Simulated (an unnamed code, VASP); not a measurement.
# What HSE06 cost for Cd6Te6

The system is a slab of composition Cd6Te6. A run at the HSE06 level (12 atoms, 4×3×1 k mesh) finished in 27 s in the unnamed code, on one NVIDIA GB300 GPU and 8 threads of an Arm Neoverse V2.

Cell: 12 atoms, edges of 4.589, 6.489 and 24.472 Å, angles of 90°. Single points with forces, populations and analysis of states, run with the unnamed code. Settings: a 4×3×1 k mesh; no spin polarisation. Hardware for each run: one NVIDIA GB300 GPU and 8 threads of an Arm Neoverse V2.
- r²SCAN (plane waves to 500 eV with PAW): 3.3 s; gap 1.72 eV, largest force 0.185 eV/Å
- HSE06 (plane waves to 420 eV with PAW): 27 s; gap 2.07 eV, largest force 0.153 eV/Å

No ratio is drawn from the two times, since the runs differ in settings.

The cell is the same as above. Single points with forces and stress, run with VASP 6.6.1. Settings: no spin polarisation.
- PBEsol (plane waves to 400 eV with PAW (Cd, Te); 6×4×1 mesh): gap 1.21 eV, largest force 0.041 eV/Å
- r²SCAN (plane waves to 440 eV with PAW (Cd, Te); 4×3×1 mesh; also fields on a grid): gap 1.71 eV, largest force 0.214 eV/Å

Another structure of this composition, at the start: 12 atoms, edges of 4.637, 6.558 and 25.594 Å, angles of 90°. Relaxation of the atoms, run with the unnamed code. Settings: plane waves to 500 eV with PAW (an earlier set); a 6×4×1 k mesh; no spin polarisation. r²SCAN took 25 s on one NVIDIA H100 GPU and 2 threads of an AMD EPYC 7R13 (Zen 3). Result: gap 1.65 eV.

The HSE06 run was launched with `dft run in.yaml --threads 8 --pin off --max-ram 118750MiB --runs-dir r --events-out ev --progress --plain --backend cuda --devices 0,`.

Times are wall-clock times, each measured once on a shared host, where other jobs can slow it. Other jobs may have used the GPU too. The times of the unnamed code are those of a development build of December 2026. Gaps lie between the cell's highest filled and lowest empty level on the k mesh. Results belong to these settings; their convergence is not shown here.
